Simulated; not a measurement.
# Mg5ZnO6 at 3 levels of theory: results, times and hardware

The system is a crystal of composition Mg5ZnO6. A run at the r²SCAN level (12 atoms, 8×8×2 k mesh) took 2.8 min, on 1 thread of an Intel Xeon at 2.5 GHz (Skylake/Cascade Lake).

Cell: 12 atoms, space group P4/mmm, edges of 3.019, 3.019 and 12.799 Å, angles of 90°, 9.72 Å³ per atom. Single points with forces and stress, computed with an electronic-structure code. Settings: no spin polarisation. Hardware for each run: 1 thread of an Intel Xeon at 2.5 GHz (Skylake/Cascade Lake).
- LDA (plane waves to 420 eV with PAW; 8×8×2 mesh; also bands on a path, DOS, populations and fields on a grid): 1.7 min; gap 2.62 eV, pressure −10.8 GPa, largest force 0.119 eV/Å
- PBE (plane waves to 420 eV with PAW; 4×4×1 mesh): 5.0 s; gap 2.67 eV, pressure 0.0 GPa, largest force 0.007 eV/Å
- r²SCAN (plane waves to 500 eV with PAW; 8×8×2 mesh; also bands on a path, DOS, populations and fields on a grid): 2.8 min; gap 3.37 eV, pressure −5.8 GPa, largest force 0.086 eV/Å

No ratio to PBE is drawn for r²SCAN, since the runs differ in settings.

The r²SCAN run was launched with `dft run input.yaml --threads 1 --pin off --max-ram 2560MiB --backend cpu --events-out ev --progress --plain --runs-dir out`.

Each time is the wall time of a single run on a host shared with other jobs, which makes it rough. The times of the program are those of a development build of December 2026. Gaps are read on the k mesh, which can miss the band edges. Results belong to these settings; their convergence is not shown here.
